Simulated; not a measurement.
CH3NZn: results and run times by method

CH3NZn has 6 atoms, and is taken here with a charge of +1 and with spin multiplicity 2. A run at the CCSD(T)/def2-TZVPP level (168 basis functions) finished in 2.4 min, on 2 threads of an Arm Neoverse V1.

Neighbour distances: C–N 1.26 Å, N–H 1.02 Å, C–H 1.09 to 1.10 Å. No bond of normal length joins CH3N and Zn, which come within 3.10 Å. Single points, computed with an electronic-structure code. Settings: unrestricted. Each one ran with 2 threads of an Arm Neoverse V1.

Method     Basis                       Energy (hartree)  Correlation energy (hartree)  Wall time  Notes
PBE-D4     def2-TZVPP (168 functions)  −1873.38335       –                             3.8 s
r²SCAN-D4  def2-TZVPP (168 functions)  −1873.68879       –                             9.0 s
B3LYP-D4   def2-TZVPP (168 functions)  −1873.82702       –                             4.6 s
PBE0-D4    def2-TZVPP (168 functions)  −1873.40381       –                             4.7 s
ωB97M-V    def2-TZVPP (168 functions)  −1873.62149       –                             14 s
B2PLYP     def2-TZVPP (168 functions)  −1873.40725       –                             14 s       11 frozen orbitals
MP2        def2-QZVPP (304 functions)  −1872.54641       −0.87185                      62 s       11 frozen orbitals
CCSD(T)    def2-TZVPP (168 functions)  −1872.44928       −0.81963                      2.4 min    11 frozen orbitals

No ratio to PBE-D4/def2-TZVPP is drawn for the higher levels, because of different settings or searches for a lower state.

The CCSD(T)/def2-TZVPP run was launched with:
    dft run in.yaml --threads 2 --pin off --events-out ev --progress --plain --max-ram 4352MiB

Times are wall-clock times, each measured once on a host shared with other jobs, which makes it rough. The times of the program are those of a development build of December 2026. Unless noted, its times include a search for a lower state from other starts. The results hold for the settings shown, and need not be converged.
